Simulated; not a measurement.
# Timings for BSiH4O: PBE, CCSD(T) and more

BSiH4O has 7 atoms, and is taken here with a charge of −1 and with spin multiplicity 1. A run at the CCSD(T)/def2-TZVPPD level (193 basis functions) finished in 23 s, on 2 threads of an Intel Xeon Platinum 8375C (Ice Lake). Every run below took under a minute.

Neighbour distances: B–O 1.23 Å, Si–H 1.48 to 1.49 Å. No bond of normal length joins BO and SiH4, which come within 2.24 Å. Single points, run with an electronic-structure code. Settings: def2-TZVPPD (193 functions). Hardware for each run: 2 threads of an Intel Xeon Platinum 8375C (Ice Lake).
- PBE-D4: 1.4 s; energy −391.76934 hartree
- r²SCAN-D4: 2.3 s; energy −391.95941 hartree
- B3LYP-D4: 2.0 s; energy −392.09123 hartree
- PBE0-D4: 1.6 s; energy −391.80006 hartree, HOMO–LUMO gap 3.76 eV
- ωB97M-V: 5.5 s; energy −391.98429 hartree
- CCSD(T) (7 frozen orbitals): 23 s; energy −391.40489 hartree, correlation energy −0.53246 hartree

With matching settings and hardware, r²SCAN-D4 took about 1.6 times as long as PBE-D4, ωB97M-V about 3.8 times and CCSD(T) about 16 times.

The CCSD(T) run was launched with `dft run in.yaml --threads 2 --pin off --events-out ev --progress --plain --max-ram 4352MiB`.

Each time is the wall time of a single run on a shared host, where other jobs can slow it. The times of the program are those of a development build of December 2026. Unless noted, its times include a search for a lower state from other starts. The results hold for the settings shown, and need not be converged.
